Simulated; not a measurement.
# The cost of calculations on GeSiHOF2

GeSiHOF2 (SMILES O=[SiH][Ge]([F])[F]) has 6 atoms, and is taken here as neutral and with spin multiplicity 2. A run at the r²SCAN-D4/def2-SVP level (97 basis functions) took 1.6 s, on 2 threads of an Intel Xeon 6975P-C (Granite Rapids).

Neighbour distances: Ge–Si 2.67 Å, Ge–F 1.84 to 1.87 Å, Si–O 1.51 Å, Si–H 1.47 Å. Single points, computed with an electronic-structure code. Settings: unrestricted. Hardware for each run: 2 threads of an Intel Xeon 6975P-C (Granite Rapids).

| Method | Basis | Energy (hartree) | Wall time | Notes |
| --- | --- | --- | --- | --- |
| r²SCAN-D4 | def2-SVP (97 functions) | −2641.30722 | 1.6 s | no search from other starts |
| HF | STO-3G (43 functions) | −2607.72472 | 1.4 s |  |

No ratio is drawn from the two times, since the runs differ in settings.

The r²SCAN-D4/def2-SVP run was launched with `dft run input.yaml --threads 2 --pin off --max-ram 4350MiB --events-out events.jsonl --progress --plain --runs-dir runs`.

Each time is the wall time of a single run on a shared host, where other jobs can slow it. The times of the program are those of a development build of December 2026. Unless noted, its times include a search for a lower state from other starts. Results belong to these settings; their convergence is not shown here.
